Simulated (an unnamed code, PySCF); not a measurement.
# The cost of calculations on C4H11P

C4H11P (SMILES C=P(C)(C)C) has 16 atoms, and is taken here as neutral and with spin multiplicity 3, which need not be its ground state. A run at the B3LYP/6-31G* level (101 basis functions) needed 2.0 min in the unnamed code, on 1 thread of an Intel Xeon Platinum 8488C (Sapphire Rapids).

Neighbour distances: C–P 1.66 to 1.84 Å, C–H 1.08 to 1.09 Å. Single points, run with the unnamed code. Settings: unrestricted. Hardware for each run: 1 thread of an Intel Xeon Platinum 8488C (Sapphire Rapids).

| Method | Basis | Energy (hartree) | Wall time |
| --- | --- | --- | --- |
| HF | 3-21G (71 functions) | −495.71650 | 11 s |
| B3LYP | 6-31G* (101 functions) | −500.16302 | 2.0 min |

No ratio is drawn from the two times, since the runs differ in settings.

Another geometry was used too. Neighbour distances: C–P 1.70 to 1.89 Å, C–H 1.09 Å. Single point, run with PySCF 2.14.0. Settings: 6-31G* (96 functions); unrestricted; PBE, on 1 thread of an Arm Neoverse V1. Result: energy −499.75527 hartree, dipole 0.97 D.

The B3LYP/6-31G* run was launched with `dft run run.yaml --threads 1 --pin off --max-ram 3480MiB --events-out events.jsonl --progress --plain --runs-dir runs`.

Each time is the wall time of a single run on a host shared with other jobs, which makes it rough. The unnamed code was a development build of December 2026, and later builds may differ in speed. Unless noted, its times include a search for a lower state from other starts. The results hold for the settings shown, and need not be converged.
